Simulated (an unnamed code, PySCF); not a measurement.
# What r²SCAN cost for C3H11BNP

C3H11BNP (SMILES B1CCCN1.P) has 17 atoms, and is taken here as neutral and with spin multiplicity 1.

Neighbour distances include: C–N 1.45 Å, C–C 1.53 to 1.54 Å, B–N 1.38 Å, B–C 1.59 Å. No bond of normal length joins C3H8BN and PH3, which come within 2.74 Å. Single points, run with the unnamed code. Hardware for each run: 4 threads of an Arm Neoverse V1.
- r²SCAN-D4 (def2-SVP, 143 functions; no search from other starts): 2.2 s; energy −541.50667 hartree
- HF (STO-3G, 45 functions): 0.18 s; energy −533.69619 hartree

No ratio is drawn from the two times, since the runs differ in settings.

Another geometry was used too. Neighbour distances include: C–N 1.45 Å, B–N 1.38 Å, C–C 1.53 to 1.54 Å, B–C 1.59 Å. No bond of normal length joins PH3 and C3H8BN, which come within 2.72 Å. NMR calculation with field gradients, run with PySCF 2.14.0 (with in-house routines). Settings: pcSseg-1 (164 functions); density fitting; PBE0. Result: mean C shielding 152.6 ppm, mean H shielding 29.26 ppm, HOMO–LUMO gap 7.96 eV.

The r²SCAN-D4/def2-SVP run was launched with `dft run input.yaml --threads 4 --pin off --max-ram 7830MiB --events-out events.jsonl --progress --plain --runs-dir runs`.

Times are wall-clock times, each measured once on a host shared with other jobs, which makes it rough. The unnamed code was a development build of December 2026, and later builds may differ in speed. Unless noted, its times include a search for a lower state from other starts. The results hold for the settings shown, and need not be converged.
